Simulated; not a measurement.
# CH3F3SSn: results and run times by method

CH3F3SSn has 9 atoms, and is taken here as neutral and with spin multiplicity 1. A run at the r²SCAN-D4/def2-SVP level (115 basis functions) finished in 1.8 s, on 2 threads of an AMD EPYC 9B14 (Zen 4).

Neighbour distances include: Sn–F 2.13 to 2.14 Å, Sn–C 2.52 Å, C–S 1.86 Å, C–F 1.38 Å. Single points, computed with an electronic-structure code. Hardware for each run: 2 threads of an AMD EPYC 9B14 (Zen 4).

| Method | Basis | Energy (hartree) | HOMO–LUMO gap (eV) | Wall time | Notes |
| --- | --- | --- | --- | --- | --- |
| r²SCAN-D4 | def2-SVP (115 functions) | −951.44940 | 4.26 | 1.8 s | no search from other starts; core potential |
| HF | STO-3G (59 functions) | −6689.58155 | – | 0.75 s |  |

No ratio is drawn from the two times, since the runs differ in settings.

The r²SCAN-D4/def2-SVP run was launched with `dft run input.yaml --threads 2 --pin off --max-ram 5220MiB --events-out events.jsonl --progress --plain --runs-dir runs`.

Each time is the wall time of a single run on a shared host, where other jobs can slow it. The program was a development build of December 2026, and later builds may differ in speed. Unless noted, its times include a search for a lower state from other starts. Results belong to these settings; their convergence is not shown here.
